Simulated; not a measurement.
How long does CCSD(T) take for C2H5AlF?

C2H5AlF has 9 atoms, and is taken here with a charge of +1 and with spin multiplicity 1. A run at the CCSD(T)/def2-TZVPP level (205 basis functions) finished in 91 s, on 2 threads of an Arm Neoverse V2. Every run below took under five minutes.

Neighbour distances: Al–F 1.96 Å, Al–C 1.91 Å, F–H 0.94 Å, C–H 1.09 Å. Single points, run with an electronic-structure code. Settings: def2-TZVPP (205 functions). Each one ran with 2 threads of an Arm Neoverse V2.

Method     Energy (hartree)  Correlation energy (hartree)  HOMO–LUMO gap (eV)  Wall time  Notes
PBE-D4     −420.81949        –                             –                   3.7 s
r²SCAN-D4  −421.04217        –                             –                   4.7 s
B3LYP-D4   −421.20247        –                             –                   3.6 s
PBE0-D4    −420.85438        –                             2.48                4.6 s
ωB97M-V    −421.08322        –                             –                   26 s
CCSD(T)    −420.40976        −0.69105                      –                   91 s       8 frozen orbitals

With matching settings and hardware, r²SCAN-D4 took about 1.3 times as long as PBE-D4, ωB97M-V about 7.0 times and CCSD(T) about 24 times.

The CCSD(T) run was launched with:
    dft run in.yaml --threads 2 --pin off --events-out ev --progress --plain --max-ram 4352MiB

Each time is the wall time of a single run on a host shared with other jobs, which makes it rough. The times of the program are those of a development build of December 2026. Unless noted, its times include a search for a lower state from other starts. Results belong to these settings; their convergence is not shown here.
